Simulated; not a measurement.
# C2H8AlClSi: results and run times by method

C2H8AlClSi (SMILES C[CH2][Al]([SiH3])[Cl]) has 13 atoms, and is taken here as neutral and with spin multiplicity 1. A run at the CCSD(T)/def2-TZVPP level (300 basis functions) needed 3.4 min, on 4 threads of an Arm Neoverse V2. Every run below took under five minutes.

Neighbour distances include: Al–Cl 2.11 Å, Al–Si 2.45 Å, Al–C 1.95 Å, C–C 1.53 Å. Single points, computed with an electronic-structure code. Hardware for each run: 4 threads of an Arm Neoverse V2.

| Method | Basis | Energy (hartree) | Correlation energy (hartree) | HOMO–LUMO gap (eV) | Dipole (D) | Wall time | Notes |
| --- | --- | --- | --- | --- | --- | --- | --- |
| PBE-D4 | def2-TZVPP (300 functions) | −1072.68941 | – | 3.83 | 1.80 | 2.8 s | also forces |
| r²SCAN-D4 | def2-TZVPP (300 functions) | −1073.14429 | – | 4.28 | 1.82 | 5.5 s | also forces |
| PBE0-D4 | def2-TZVPP (300 functions) | −1072.79752 | – | 5.70 | – | 3.7 s |  |
| ωB97M-V | def2-TZVPP (300 functions) | −1073.15779 | – | 9.39 | 1.81 | 13 s | also forces |
| ωB97X-V | def2-TZVPP (300 functions) | −1073.10307 | – | 9.86 | – | 9.5 s |  |
| B2PLYP | def2-TZVPP (300 functions) | −1072.82812 | – | – | – | 6.5 s | 17 frozen orbitals |
| MP2 | def2-QZVPP (564 functions) | −1071.71158 | −0.80089 | – | – | 26 s | 17 frozen orbitals |
| CCSD(T) | def2-TZVPP (300 functions) | −1071.72596 | −0.84754 | – | – | 3.4 min | 17 frozen orbitals |

With matching settings and hardware, r²SCAN-D4/def2-TZVPP took about 2.0 times as long as PBE-D4/def2-TZVPP, and ωB97M-V/def2-TZVPP about 4.6 times. No ratio to PBE-D4/def2-TZVPP is drawn for the other higher levels, since the runs differ in settings.

The CCSD(T)/def2-TZVPP run was launched with `dft run in.yaml --threads 4 --pin off --events-out ev --progress --plain --max-ram 10444MiB`.

Times are wall-clock times, each measured once on a host shared with other jobs, which makes it rough. The times of the program are those of a development build of December 2026. Unless noted, its times include a search for a lower state from other starts. The results hold for the settings shown, and need not be converged.
